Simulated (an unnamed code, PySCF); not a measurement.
# How long does CCSD(T) take for CH3NOSi?

CH3NOSi has 7 atoms, and is taken here as neutral and with spin multiplicity 1. A run at the CCSD(T)/def2-TZVPP level (177 basis functions) needed 19 s in the unnamed code, on 4 threads of an Arm Neoverse V1, building on an earlier run.

Neighbour distances: Si–N 1.70 Å, C–O 1.17 Å, C–N 1.19 Å, Si–H 1.48 Å. Single points, computed with the unnamed code. Settings: no search from other starts; started from an earlier run. Each run used 4 threads of an Arm Neoverse V1.

| Method | Basis | Energy (hartree) | Correlation energy (hartree) | HOMO–LUMO gap (eV) | Wall time | Notes |
| --- | --- | --- | --- | --- | --- | --- |
| LDA | def2-TZVP (148 functions) | −456.98978 | – | 6.55 | 0.50 s |  |
| PBE-D4 | def2-TZVP (148 functions) | −459.15690 | – | 6.61 | 0.75 s |  |
| r²SCAN-D4 | def2-TZVP (148 functions) | −459.37949 | – | 7.43 | 1.6 s |  |
| HF | def2-TZVP (148 functions) | −457.98652 | – | 14.93 | 0.50 s |  |
| PBE0-D4 | def2-TZVP (148 functions) | −459.18161 | – | 8.82 | 0.95 s |  |
| r²SCANh-D4 | def2-TZVP (148 functions) | −459.36586 | – | 8.20 | 1.9 s |  |
| ωB97X-V | def2-TZVP (148 functions) | −459.38878 | – | 13.12 | 2.9 s |  |
| B2PLYP | def2-TZVP (148 functions) | −459.25148 | – | – | 1.8 s | 8 frozen orbitals |
| MP2 | def2-TZVP (148 functions) | −458.66721 | −0.68068 | – | 0.80 s | 8 frozen orbitals |
| RPA@PBE | def2-TZVP (148 functions) | −459.02150 | −1.08883 | – | 1.6 s | 8 frozen orbitals |
| CCSD(T) | def2-TZVPP (177 functions) | −458.72554 | −0.73850 | – | 19 s | 8 frozen orbitals |

No ratio to PBE-D4/def2-TZVP is drawn for the higher levels, because of different settings or a start from an earlier run.

Another geometry was used too. Neighbour distances: Si–N 1.71 Å, C–O 1.17 Å, C–N 1.19 Å, Si–H 1.48 Å. Single points, run with PySCF 2.14.0. Each run used 1 thread of an Arm Neoverse V2.

| Method | Basis | Energy (hartree) | Correlation energy (hartree) | HOMO–LUMO gap (eV) | Dipole (D) | Notes |
| --- | --- | --- | --- | --- | --- | --- |
| HF | def2-SVP (75 functions) | −457.68060 | – | 16.05 | 2.31 | also forces |
| PBE0 | def2-SVP (75 functions) | −458.87944 | – | 9.30 | 2.07 | also forces |
| MP2 | pcseg-1 (75 functions) | −458.38857 | −0.55308 | – | – | 8 frozen orbitals; also forces |
| CCSD(T) | STO-3G (27 functions) | −452.58783 | −0.26539 | – | – | 8 frozen orbitals |

No ratio to HF/def2-SVP is drawn for PBE0/def2-SVP, MP2/pcseg-1 or CCSD(T)/STO-3G, because of different settings or a very short run.

The CCSD(T)/def2-TZVPP run was launched with `dft run in.yaml --threads 4 --pin off --events-out ev --progress --plain --max-ram 3916MiB`.

Each time is the wall time of a single run on a host shared with other jobs, which makes it rough. The unnamed code was a development build of December 2026, and later builds may differ in speed. Results belong to these settings; their convergence is not shown here.
